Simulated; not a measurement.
What HF and r²SCAN cost for AlGeSiH7

AlGeSiH7 has 10 atoms, and is taken here as neutral and with spin multiplicity 1. A run at the r²SCAN-D4/def2-SVP level (103 basis functions) finished in 1.9 s, on 2 threads of an Intel Xeon Platinum 8259CL (Cascade Lake). Every run below took under ten seconds.

Neighbour distances include: Al–Ge 2.62 Å, Al–Si 2.48 Å, Ge–H 1.63 to 1.86 Å, Si–H 1.49 Å. No bond of normal length joins AlGeSiH6 and H, which come within 2.02 Å. Single points, computed with an electronic-structure code. Each run used 2 threads of an Intel Xeon Platinum 8259CL (Cascade Lake).

Method     Basis                     Energy (hartree)  HOMO–LUMO gap (eV)  Wall time  Notes
r²SCAN-D4  def2-SVP (103 functions)  −2612.49992       1.65                1.9 s      no search from other starts
HF         STO-3G (43 functions)     −2580.19803       –                   0.32 s

No cost ratio is given, since the runs differ in settings.

The r²SCAN-D4/def2-SVP run was launched with:
    dft run input.yaml --threads 2 --pin off --max-ram 4350MiB --events-out events.jsonl --progress --plain --runs-dir runs

Each time is the wall time of a single run on a shared host, where other jobs can slow it. The times of the program are those of a development build of December 2026. Unless noted, its times include a search for a lower state from other starts. The results hold for the settings shown, and need not be converged.
